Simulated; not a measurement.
# Ga4SbP3: results and run times by method

The system is a crystal of composition Ga4SbP3. A run at the HSE06 level (8 atoms, 2×4×2 k mesh) finished in 1.8 min, on 4 threads of an Arm Neoverse V2. Every run below took under five minutes.

Cell: 8 atoms, space group Pm, edges of 6.535, 3.960 and 6.865 Å, angles of 90°, 22.21 Å³ per atom. Single points with forces, stress and bands on a path, run with an electronic-structure code. Settings: no spin polarisation. Hardware for each run: 4 threads of an Arm Neoverse V2.

| Method | Basis | k mesh | Gap (eV) | Pressure (GPa) | Largest force (eV/Å) | Wall time |
| --- | --- | --- | --- | --- | --- | --- |
| PBE | PAW, 420 eV | 4×6×4 | 0.09 | 2.3 | 0.064 | 24 s |
| r²SCAN | PAW, 500 eV | 4×6×4 | 0.44 | 0.0 | 0.003 | 21 s |
| HSE06 | PAW, 420 eV | 2×4×2 | 0.82 | 0.4 | 0.058 | 1.8 min |

No ratio to PBE is drawn for r²SCAN or HSE06, since the runs differ in settings.

Starting cell: 8 atoms, space group Pm, edges of 6.597, 4.002 and 6.949 Å, angles of 90°, 22.94 Å³ per atom. Relaxation of cell and atoms, computed with an electronic-structure code. Settings: plane waves to 500 eV with PAW; a 4×6×4 k mesh; no spin polarisation. r²SCAN took 75 s on 4 threads of an Arm Neoverse V2. Result: relaxed volume 22.21 Å³/atom, gap 0.44 eV.

The HSE06 run was launched with `dft run input.yaml --threads 4 --pin off --max-ram 6451MiB --backend cpu --events-out ev --progress --plain --runs-dir out`.

Times are wall-clock times, each measured once on a shared host, where other jobs can slow it. The times of the program are those of a development build of December 2026. Gaps are read on the k mesh, which can miss the band edges. The results hold for the settings shown, and need not be converged.
